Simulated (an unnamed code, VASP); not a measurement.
# The cost of calculations on Ca3Mg13O16

The system is a periodic cell of composition Ca3Mg13O16. A run at the HSE06 level (64 atoms, 1×1×1 k mesh) finished in 10 s in the unnamed code, on one NVIDIA GB200 GPU and 8 threads of an Arm Neoverse V2.

Cell: 64 atoms, space group P1, edges of 8.677 Å, angles of 90°, 10.21 Å³ per atom. Single point with forces, populations and analysis of states, run with the unnamed code. Settings: plane waves to 420 eV with PAW; a 1×1×1 k mesh; no spin polarisation. HSE06 took 10 s on one NVIDIA GB200 GPU and 8 threads of an Arm Neoverse V2. Result: gap 6.06 eV, largest force 0.121 eV/Å.

The cell is the same as above. Single point with forces and stress, run with VASP 6.6.1. Settings: plane waves to 520 eV with PAW (Ca_sv, Mg, O); a 1×1×1 shifted k mesh; no spin polarisation; symmetry off; PBEsol. Result: gap 5.27 eV, pressure −0.1 GPa, largest force 0.083 eV/Å.

The HSE06 run was launched with `dft run in.yaml --threads 8 --pin off --max-ram 118750MiB --runs-dir r --events-out ev --progress --plain --backend cuda --devices 0, --max-vram 170GiB`.

Times are wall-clock times, each measured once on a shared host, where other jobs can slow it. Other jobs may have used the GPU too. The unnamed code was a development build of December 2026, and later builds may differ in speed. Gaps are read on the k mesh, which can miss the band edges. The 1×1×1 mesh is coarse, and a denser one would cost more. Results belong to these settings; their convergence is not shown here.
